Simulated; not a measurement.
# How long does HSE06 take for Ag2O?

The system is a crystal of composition Ag2O. A run at the HSE06 level (3 atoms, 6×6×2 k mesh) finished in 22 s, on 4 threads of an Arm Neoverse V1.

Cell: 3 atoms, space group P-3m1, edges of 3.181, 3.181 and 4.871 Å, angles of 90°, 90° and 120°, 14.23 Å³ per atom. Single points, run with an electronic-structure code. Settings: no spin polarisation. Each run used 4 threads of an Arm Neoverse V1.

| Method | Basis | k mesh | Gap (eV) | Pressure (GPa) | Largest force (eV/Å) | Wall time | Notes |
| --- | --- | --- | --- | --- | --- | --- | --- |
| PBE | PAW, 420 eV | 6×6×4 | none | 3.9 | 0.121 | 0.67 s | also forces, stress and fields on a grid |
| r²SCAN | PAW, 500 eV | 9×9×4 | none | – | – | 5.0 s | also bands on a path and Wannier functions |
| HSE06 | PAW, 420 eV | 6×6×2 | none | 1.8 | 0.286 | 22 s | also forces, stress and fields on a grid |

No ratio to PBE is drawn for r²SCAN or HSE06, since the runs differ in settings.

Starting cell: 3 atoms, space group P-3m1, edges of 3.047, 3.047 and 5.022 Å, angles of 90°, 90° and 120°, 13.46 Å³ per atom. Relaxations at fixed volume, run with an electronic-structure code. Settings: an 8×8×6 k mesh; no spin polarisation. Each one ran with 4 threads of an Arm Neoverse V1.

| Method | Basis | Gap (eV) | Wall time |
| --- | --- | --- | --- |
| LDA | PAW, 420 eV | none | 4.1 s |
| r²SCAN-D4 | PAW, 500 eV | none | 9.0 s |

No ratio is drawn from the two times, since the runs differ in settings.

The HSE06 run was launched with `dft run input.yaml --threads 4 --pin off --max-ram 3686MiB --backend cpu --events-out ev --progress --plain --runs-dir out`.

Each time is the wall time of a single run on a shared host, where other jobs can slow it. The program was a development build of December 2026, and later builds may differ in speed. The 6×6×2 mesh is coarse, and a denser one would cost more. Results belong to these settings; their convergence is not shown here.
